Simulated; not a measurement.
# How long does r²SCAN take for C2H4FLiSi?

C2H4FLiSi has 9 atoms, and is taken here as neutral and with spin multiplicity 1. A run at the r²SCAN-D4/def2-SVP level (89 basis functions) needed 2.4 s, on 1 thread of an Arm Neoverse V1.

Neighbour distances include: Si–F 1.63 Å, C–C 1.21 Å, Li–F 1.85 Å, Li–C 1.86 Å. Single points, run with an electronic-structure code. Each one ran with 1 thread of an Arm Neoverse V1.

| Method | Basis | Energy (hartree) | Wall time | Notes |
| --- | --- | --- | --- | --- |
| r²SCAN-D4 | def2-SVP (89 functions) | −475.09110 | 2.4 s | no search from other starts |
| HF | STO-3G (33 functions) | −468.09292 | 0.18 s |  |

No cost ratio is given, since the runs differ in settings.

The r²SCAN-D4/def2-SVP run was launched with `dft run input.yaml --threads 1 --pin off --max-ram 2610MiB --events-out events.jsonl --progress --plain --runs-dir runs`.

Each time is the wall time of a single run on a shared host, where other jobs can slow it. The times of the program are those of a development build of December 2026. Unless noted, its times include a search for a lower state from other starts. The results hold for the settings shown, and need not be converged.
